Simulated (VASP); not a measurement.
# How long does r²SCAN take for RbZr2Si3?

The system is a crystal of composition RbZr2Si3. A run at the r²SCAN level (6 atoms, 6×6×8 k mesh) needed 7.0 min in VASP, with 1 MPI rank on an Intel Xeon. Every run below took under ten minutes.

Cell: 6 atoms, space group P6/mmm, edges of 6.318, 6.318 and 4.024 Å, angles of 90°, 90° and 120°, 23.18 Å³ per atom. Single points with forces and stress, run with VASP 6.6.1. Settings: a 6×6×8 k mesh; no spin polarisation. Hardware for each run: 1 MPI rank on an Intel Xeon.
- PBE (plane waves to 500 eV with PAW (Rb_sv, Si, Zr_sv)): 1.9 min; no gap, pressure 0.0 GPa
- r²SCAN (plane waves to 550 eV with PAW (Rb_sv, Si, Zr_sv); also fields on a grid): 7.0 min; no gap, pressure −0.4 GPa

No ratio is drawn from the two times, since the runs differ in settings. The time of r²SCAN includes a first step with PBE, which took 2.4 min.

Each step of the r²SCAN run was launched with `mpirun -np 1 vasp_std > vasp.out`.

Each time is the wall time of a single run on a shared host, where other jobs can slow it. Results belong to these settings; their convergence is not shown here.
